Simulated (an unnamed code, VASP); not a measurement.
# The cost of calculations on NiOCl

The system is a crystal of composition NiOCl. A run at the r²SCAN level (6 atoms, 6×6×3 k mesh) finished in 23 min in VASP, with 1 MPI rank on an AMD EPYC (Zen 3).

Starting cell: 6 atoms, space group Pmmn, edges of 3.725, 7.600 and 3.278 Å, angles of 90°, 15.47 Å³ per atom. Relaxation of cell and atoms, computed with the unnamed code. Further output: DOS, Bader charges, populations and fields on a grid. Settings: plane waves to 420 eV with fully relativistic PAW; a 5×3×6 k mesh; noncollinear spin; started from an earlier run; PBEsol+SOC. Result: relaxed volume 14.74 Å³/atom, no gap.

Another cell: 6 atoms, space group Pmmn, edges of 3.560, 3.551 and 7.544 Å, angles of 90°, 15.89 Å³ per atom. Single point with forces, stress and populations, run with VASP 6.6.1. Settings: plane waves to 520 eV with PAW (Cl, Ni, O); a 6×6×3 k mesh; spin-polarised. r²SCAN took 23 min with 1 MPI rank on an AMD EPYC (Zen 3). Result: no gap, pressure 5.6 GPa, largest force 3.084 eV/Å.

The forces show that the atoms are well away from equilibrium. The time of r²SCAN includes a first step with PBE, which took 4.7 min.

Each step of the r²SCAN run was launched with `mpirun -np 1 vasp_std > vasp.out`.

Times are wall-clock times, each measured once on a shared host, where other jobs can slow it. The results hold for the settings shown, and need not be converged.
